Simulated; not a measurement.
# Sn54O53 at 2 levels of theory: results, times and hardware

The system is a supercell of composition Sn54O53 with a charge of +2 per cell. A run at the HSE06 level (107 atoms, 1×1×1 shifted k mesh) needed 38 s, on one NVIDIA H100 GPU and 4 threads of an AMD EPYC 7R13 (Zen 3). Every run below took under a minute.

Cell: 107 atoms, edges of 11.306, 11.306 and 13.993 Å, angles of 90°, 16.72 Å³ per atom. Single points with forces, run with an electronic-structure code. Settings: a 1×1×1 shifted k mesh; no spin polarisation. Each run used one NVIDIA H100 GPU and 4 threads of an AMD EPYC 7R13 (Zen 3).
- r²SCAN (plane waves to 500 eV with PAW (an earlier set)): 3.1 s; gap 0.35 eV, largest force 0.544 eV/Å
- HSE06 (plane waves to 420 eV with PAW (an earlier set)): 38 s; gap 0.53 eV, largest force 0.765 eV/Å

No cost ratio is given, since the runs differ in settings. The forces show that the atoms are well away from equilibrium.

Times are wall-clock times, each measured once on a shared host, where other jobs can slow it. Other jobs may have used the GPU too. The times of the program are those of a development build of December 2026. Gaps lie between the cell's highest filled and lowest empty level on the k mesh. Results belong to these settings; their convergence is not shown here.
